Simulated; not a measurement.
# W8O23: results and run times by method

The system is a supercell of composition W8O23. A run at the r²SCAN level (31 atoms, 3×3×3 k mesh) finished in 2.4 min, on 4 threads of an AMD EPYC 9R45 (Zen 5). Every run below took under five minutes.

Starting cell: 31 atoms, edges of 7.652, 8.555 and 8.555 Å, angles of 78.5°, 63.4° and 63.4°, 14.45 Å³ per atom. Relaxation of the atoms, run with an electronic-structure code. Further output: fields on a grid. Settings: plane waves to 420 eV with PAW; a 2×2×2 k mesh; no spin polarisation. PBE took 50 s on 4 threads of an Arm Neoverse V2. Result: no gap.

Another structure of this composition: 31 atoms, edges of 7.589, 7.589 and 7.772 Å, angles of 90°, 14.44 Å³ per atom. Single point with forces, stress, populations and field gradients, computed with an electronic-structure code. Settings: plane waves to 500 eV with PAW; a 3×3×3 k mesh; spin-polarised. r²SCAN took 2.4 min on 4 threads of an AMD EPYC 9R45 (Zen 5). Result: no gap, pressure −4.0 GPa, largest force 0.464 eV/Å, net moment 0.11 μB.

The r²SCAN run was launched with `dft run input.yaml --threads 4 --pin off --max-ram 8192MiB --backend cpu --events-out ev --progress --plain --runs-dir out`.

Times are wall-clock times, each measured once on a host shared with other jobs, which makes it rough. The times of the program are those of a development build of December 2026. With spin, its times can include a search for a lower state. The 2×2×2 mesh is coarse, and a denser one would cost more. Results belong to these settings; their convergence is not shown here.
